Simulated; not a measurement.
# The cost of calculations on In2GaN3

The system is a crystal of composition In2GaN3. A run at the HSE06 level (6 atoms, 6×6×6 k mesh) needed 86 s, on 4 threads of an Arm Neoverse V2. Every run below took under five minutes.

Cell: 6 atoms, space group I-4m2, edges of 7.689 Å, angles of 154.4°, 154.4° and 36.5°, 14.09 Å³ per atom. Single points with forces and stress, computed with an electronic-structure code. Settings: no spin polarisation. Each run used 4 threads of an Arm Neoverse V2.

| Method | Basis | k mesh | Gap (eV) | Pressure (GPa) | Largest force (eV/Å) | Wall time | Notes |
| --- | --- | --- | --- | --- | --- | --- | --- |
| PBE | PAW, 420 eV | 10×10×10 | 0.03 | 4.5 | 0.024 | 8.8 s | also bands on a path |
| r²SCAN | PAW, 500 eV | 8×8×8 | 0.32 | 0.0 | 0.005 | 10 s |  |
| HSE06 | PAW, 420 eV | 6×6×6 | 1.01 | −1.0 | 0.149 | 86 s |  |

No ratio to PBE is drawn for r²SCAN or HSE06, since the runs differ in settings.

Starting cell: 6 atoms, space group I-4m2, edges of 7.764 Å, angles of 154.4°, 154.4° and 36.5°, 14.53 Å³ per atom. Relaxation of cell and atoms, computed with an electronic-structure code. Settings: plane waves to 500 eV with PAW; a 10×10×10 k mesh; no spin polarisation. r²SCAN took 59 s on 4 threads of an Arm Neoverse V2. Result: relaxed volume 14.09 Å³/atom, gap 0.32 eV.

The HSE06 run was launched with `dft run input.yaml --threads 4 --pin off --max-ram 4608MiB --backend cpu --events-out ev --progress --plain --runs-dir out`.

Each time is the wall time of a single run on a host shared with other jobs, which makes it rough. The program was a development build of December 2026, and later builds may differ in speed. Gaps are read on the k mesh, which can miss the band edges. Results belong to these settings; their convergence is not shown here.
